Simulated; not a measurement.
# Timings for C8H20HfO4: PBE and PBE0

C8H20HfO4 has 33 atoms, and is taken here with a charge of +1 and with spin multiplicity 2. A run at the PBE0-D4/def2-SVP level (300 basis functions) took 78 s, on 4 threads of an Arm Neoverse V1. Every run below took under five minutes.

Neighbour distances include: Hf–O 1.98 to 2.55 Å, Hf–C 2.23 to 3.09 Å, C–O 1.38 to 1.44 Å, C–C 1.52 Å. Single points, run with an electronic-structure code. Settings: def2-SVP (300 functions); unrestricted; no search from other starts; core potential. Hardware for each run: 4 threads of an Arm Neoverse V1.
- PBE-D4 (started from an earlier run): 21 s; energy −664.45251 hartree
- PBE0-D4: 78 s; energy −664.45538 hartree

No ratio is drawn from the two times, since the runs differ in settings.

The PBE0-D4 run was launched with `dft run in.yaml --threads 4 --pin off --events-out ev --progress --plain --max-ram 6963MiB`.

Times are wall-clock times, each measured once on a shared host, where other jobs can slow it. The program was a development build of December 2026, and later builds may differ in speed. The results hold for the settings shown, and need not be converged.
